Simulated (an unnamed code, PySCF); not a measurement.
# How long does CCSD(T) take for C4H4FNO2?

C4H4FNO2 (SMILES OCc1ncc(F)o1) has 12 atoms, and is taken here as neutral and with spin multiplicity 1. A run at the CCSD(T)/def2-SVP level (132 basis functions) took 22 s in the unnamed code, on 4 threads of an Arm Neoverse V2.

Neighbour distances include: C–F 1.31 Å, C–O 1.35 to 1.40 Å, C–N 1.29 to 1.39 Å, C–C 1.36 to 1.49 Å. Single points, run with the unnamed code. Each one ran with 4 threads of an Arm Neoverse V2.

| Method | Basis | Energy (hartree) | Correlation energy (hartree) | Wall time | Notes |
| --- | --- | --- | --- | --- | --- |
| MP2 | def2-TZVPP (304 functions) | −459.10002 | −1.54236 | 5.7 s | 8 frozen orbitals |
| CCSD(T) | def2-SVP (132 functions) | −458.31469 | −1.30231 | 22 s | 8 frozen orbitals |

No ratio is drawn from the two times, since the runs differ in settings.

Another geometry was used too. Neighbour distances include: C–F 1.32 Å, C–O 1.35 to 1.40 Å, C–N 1.29 to 1.37 Å, C–C 1.35 to 1.49 Å. NMR calculation with field gradients, run with PySCF 2.14.0 (with in-house routines). Settings: pcSseg-1 (156 functions); density fitting; PBE0. Result: mean C shielding 62.4 ppm, mean H shielding 27.05 ppm, HOMO–LUMO gap 6.96 eV.

Neighbour distances include: C–F 1.32 Å, C–O 1.35 to 1.40 Å, C–N 1.29 to 1.37 Å, C–C 1.35 to 1.49 Å. Single point, computed with the unnamed code. Settings: def2-SVP (132 functions); no search from other starts. r²SCAN-D4 took 1.4 s on 4 threads of an Arm Neoverse V2. Result: energy −459.25844 hartree.

The CCSD(T)/def2-SVP run was launched with `dft run input.yaml --threads 4 --pin off --max-ram 7830MiB --events-out events.jsonl --progress --plain --runs-dir runs`.

Each time is the wall time of a single run on a shared host, where other jobs can slow it. The unnamed code was a development build of December 2026, and later builds may differ in speed. Unless noted, its times include a search for a lower state from other starts. The results hold for the settings shown, and need not be converged.
